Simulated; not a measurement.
Timings for AlGeSiH6F: HF and r²SCAN

AlGeSiH6F has 10 atoms, and is taken here as neutral and with spin multiplicity 1. A run at the r²SCAN-D4/def2-SVP level (112 basis functions) took 1.1 s, on 2 threads of an Intel Xeon 6975P-C (Granite Rapids). Every run below took under ten seconds.

Neighbour distances include: Ge–Si 2.53 Å, Al–Si 2.53 Å, Al–F 1.72 Å, Ge–H 1.58 Å. Single points, computed with an electronic-structure code. Each one ran with 2 threads of an Intel Xeon 6975P-C (Granite Rapids).

Method     Basis                     Energy (hartree)  HOMO–LUMO gap (eV)  Wall time  Notes
r²SCAN-D4  def2-SVP (112 functions)  −2711.77009       2.80                1.1 s      no search from other starts
HF         STO-3G (47 functions)     −2677.87720       –                   0.20 s

No cost ratio is given, since the runs differ in settings.

The r²SCAN-D4/def2-SVP run was launched with:
    dft run input.yaml --threads 2 --pin off --max-ram 4350MiB --events-out events.jsonl --progress --plain --runs-dir runs

Each time is the wall time of a single run on a host shared with other jobs, which makes it rough. The program was a development build of December 2026, and later builds may differ in speed. Unless noted, its times include a search for a lower state from other starts. Results belong to these settings; their convergence is not shown here.
